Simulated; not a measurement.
# Timings for LuLaO3: PBE, HSE06 and more

The system is a crystal of composition LuLaO3. A run at the HSE06 level (10 atoms, 4×4×2 k mesh) finished in 2.7 min, on one NVIDIA H100 GPU and 2 threads of an AMD EPYC 7R13 (Zen 3). Every run below took under five minutes.

Cell: 10 atoms, space group P2/m, edges of 5.975, 3.791 and 6.486 Å, angles of 90°, 88.7° and 90°, 14.69 Å³ per atom. Single points with forces, stress and bands on a path, computed with an electronic-structure code. Settings: no spin polarisation.
- PBE (plane waves to 420 eV with PAW; 4×6×4 mesh): 19 s on 2 threads of an AMD EPYC 7R13 (Zen 3); gap 3.37 eV, pressure 2.6 GPa, largest force 0.150 eV/Å
- r²SCAN (plane waves to 500 eV with PAW; 4×6×4 mesh; also fields on a grid): 26 s on 2 threads of an AMD EPYC 7R13 (Zen 3); gap 3.86 eV, pressure 0.0 GPa, largest force 0.003 eV/Å
- HSE06 (plane waves to 420 eV with PAW; 4×4×2 mesh): 2.7 min on one NVIDIA H100 GPU and 2 threads of an AMD EPYC 7R13 (Zen 3); gap 4.84 eV, pressure −0.1 GPa, largest force 0.184 eV/Å
- PBE0 (plane waves to 420 eV with PAW; 4×4×2 mesh): 2.9 min on one NVIDIA H100 GPU and 2 threads of an AMD EPYC 7R13 (Zen 3); gap 5.58 eV, pressure 0.0 GPa, largest force 0.182 eV/Å

No ratio to PBE is drawn for r²SCAN, HSE06 or PBE0, since the runs differ in hardware or settings.

Starting cell: 10 atoms, space group P2/m, edges of 6.045, 3.821 and 6.491 Å, angles of 90°, 88.4° and 90°, 14.99 Å³ per atom. Relaxation of cell and atoms, computed with an electronic-structure code. Settings: plane waves to 500 eV with PAW; a 4×6×4 k mesh; no spin polarisation. r²SCAN took 56 s on 4 threads of an Intel Xeon 6975P-C (Granite Rapids). Result: relaxed volume 14.69 Å³/atom, gap 3.86 eV.

The r²SCAN (relaxation) run was launched with `dft run input.yaml --threads 4 --pin off --max-ram 6451MiB --backend cpu --events-out ev --progress --plain --runs-dir out`.

Times are wall-clock times, each measured once on a shared host, where other jobs can slow it. Other jobs may have used the GPU too. The program was a development build of December 2026, and later builds may differ in speed. Gaps are read on the k mesh, which can miss the band edges. Results belong to these settings; their convergence is not shown here.
